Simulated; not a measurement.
# Timings for CH5FGeOSi: PBE, CCSD(T) and more

CH5FGeOSi (SMILES F[CH]1O[SiH2][GeH2]1) has 10 atoms, and is taken here as neutral and with spin multiplicity 1. A run at the CCSD(T)/def2-TZVPP level (253 basis functions) needed 3.6 min, on 4 threads of an Arm Neoverse V2.

Neighbour distances include: Ge–Si 2.37 Å, Ge–C 2.03 Å, Si–O 1.68 Å, C–F 1.38 Å. Single points, run with an electronic-structure code. Each one ran with 4 threads of an Arm Neoverse V2.

| Method | Basis | Energy (hartree) | Correlation energy (hartree) | HOMO–LUMO gap (eV) | Dipole (D) | Wall time | Notes |
| --- | --- | --- | --- | --- | --- | --- | --- |
| PBE-D4 | def2-TZVPP (253 functions) | −2582.09614 | – | 5.00 | 1.90 | 2.5 s | also forces |
| r²SCAN-D4 | def2-TZVPP (253 functions) | −2582.64620 | – | 5.58 | 2.00 | 4.9 s | also forces |
| B3LYP-D4 | def2-TZVPP (253 functions) | −2582.86187 | – | 6.69 | 2.19 | 4.8 s | also forces |
| PBE0-D4 | def2-TZVPP (253 functions) | −2582.18011 | – | 7.09 | – | 3.2 s |  |
| ωB97X-V | def2-TZVPP (253 functions) | −2582.47530 | – | 11.37 | – | 8.0 s |  |
| B2PLYP | def2-TZVPP (253 functions) | −2582.15118 | – | – | – | 6.0 s | 17 frozen orbitals |
| MP2 | def2-QZVPP (480 functions) | −2580.89004 | −1.34967 | – | – | 23 s | 17 frozen orbitals |
| CCSD(T) | def2-TZVPP (253 functions) | −2580.57169 | −1.09185 | – | – | 3.6 min | 17 frozen orbitals |

At the same numerical settings on the same kind of machine, r²SCAN-D4/def2-TZVPP took about 2.0 times as long as PBE-D4/def2-TZVPP, and B3LYP-D4/def2-TZVPP about 1.9 times. No ratio to PBE-D4/def2-TZVPP is drawn for the other higher levels, since the runs differ in settings.

The CCSD(T)/def2-TZVPP run was launched with `dft run in.yaml --threads 4 --pin off --events-out ev --progress --plain --max-ram 10444MiB`.

Times are wall-clock times, each measured once on a host shared with other jobs, which makes it rough. The program was a development build of December 2026, and later builds may differ in speed. Unless noted, its times include a search for a lower state from other starts. Results belong to these settings; their convergence is not shown here.
